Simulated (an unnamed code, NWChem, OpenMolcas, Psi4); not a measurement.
How long does CCSD(T) take for C4H5N?

C4H5N has 10 atoms, and is taken here with a charge of +1 and with spin multiplicity 2. A run at the CCSD(T)/def2-SVP level (95 basis functions) took 3.5 min in the unnamed code, on 1 thread of an Arm Neoverse N1.

Neighbour distances: C–N 1.36 Å, C–C 1.37 to 1.42 Å, N–H 1.00 Å, C–H 1.08 Å. Single points, computed with the unnamed code. Settings: def2-SVP (95 functions); unrestricted. Hardware for each run: 1 thread of an Arm Neoverse N1.

Method   Energy (hartree)  Correlation energy (hartree)  Wall time  Notes
PBE      −209.45098        –                             22 s
revPBE   −209.66414        –                             22 s
r²SCAN   −209.59304        –                             45 s
HF       −208.40482        –                             15 s
HSE06    −209.46077        –                             29 s
PBE0     −209.47230        –                             27 s
ωB97M-V  −209.62531        –                             3.6 min
B2PLYP   −209.48876        –                             31 s       5 frozen orbitals
MP2      −209.04763        −0.64282                      15 s       5 frozen orbitals
RPA@PBE  −209.40697        −1.04030                      46 s       5 frozen orbitals
CCSD(T)  −209.11553        −0.71071                      3.5 min    5 frozen orbitals

No ratio to PBE is drawn for the higher levels, because of different settings or searches for a lower state. MP2 gives 90 % of the correlation energy of CCSD(T).

The geometry is the same as above. Single points, computed with Psi4 1.11. Settings: def2-SVP (95 functions); unrestricted.

Method      Energy (hartree)  Correlation energy (hartree)  Hardware                                               Notes
BLYP        −209.62894        –                             1 thread, Intel Xeon Platinum 8488C (Sapphire Rapids)
TPSS        −209.76225        –                             1 thread, Intel Xeon Platinum 8488C (Sapphire Rapids)
HF          −208.40482        –                             1 thread, Intel Xeon Platinum 8488C (Sapphire Rapids)  also forces
ωB97M-V     −209.62531        –                             1 thread, Intel Xeon Platinum 8488C (Sapphire Rapids)
DSD-PBEP86  −209.25943        –                             1 thread, Intel Xeon 6975P-C (Granite Rapids)          5 frozen orbitals; density fitting for correlation
MP2         −209.04763        −0.64282                      1 thread, Intel Xeon Platinum 8488C (Sapphire Rapids)  5 frozen orbitals
MP3         −209.08124        −0.67642                      1 thread, Intel Xeon 6975P-C (Granite Rapids)          5 frozen orbitals
CCSD        −209.08848        −0.68367                      1 thread, AMD EPYC 7571                                5 frozen orbitals

MP2 gives 94 % of the correlation energy of CCSD.

The geometry is the same as above. Single points, run with NWChem 7.3.0. Settings: def2-SVP (95 functions); unrestricted.

Method  Energy (hartree)  Correlation energy (hartree)  Hardware                                             Notes
PBE     −209.45098        –                             1 thread, Intel Xeon Platinum 8375C (Ice Lake)
r²SCAN  −209.56165        –                             1 thread, Intel Xeon Platinum 8375C (Ice Lake)
HF      −208.40482        –                             1 thread, Intel Xeon Platinum 8259CL (Cascade Lake)
PBE0    −209.47230        –                             1 thread, Intel Xeon Platinum 8375C (Ice Lake)
B2PLYP  −209.48876        –                             1 thread, Intel Xeon Platinum 8259CL (Cascade Lake)  5 frozen orbitals
MP2     −209.04763        −0.64282                      1 thread, Intel Xeon Platinum 8259CL (Cascade Lake)  5 frozen orbitals

The geometry is the same as above. Single points, computed with OpenMolcas 26.06. Settings: def2-SVP (95 functions); unrestricted. Each one ran with 1 thread of an Intel Xeon 6975P-C (Granite Rapids).

Method  Energy (hartree)
PBE     −209.45098
r²SCAN  −209.59303
HF      −208.40482
PBE0    −209.47230

The CCSD(T) run was launched with:
    dft run run.yaml --threads 1 --pin off --max-ram 3480MiB --events-out events.jsonl --progress --plain --runs-dir runs

Times are wall-clock times, each measured once on a host shared with other jobs, which makes it rough. The times of the unnamed code are those of a development build of December 2026. Unless noted, its times include a search for a lower state from other starts. Results belong to these settings; their convergence is not shown here.
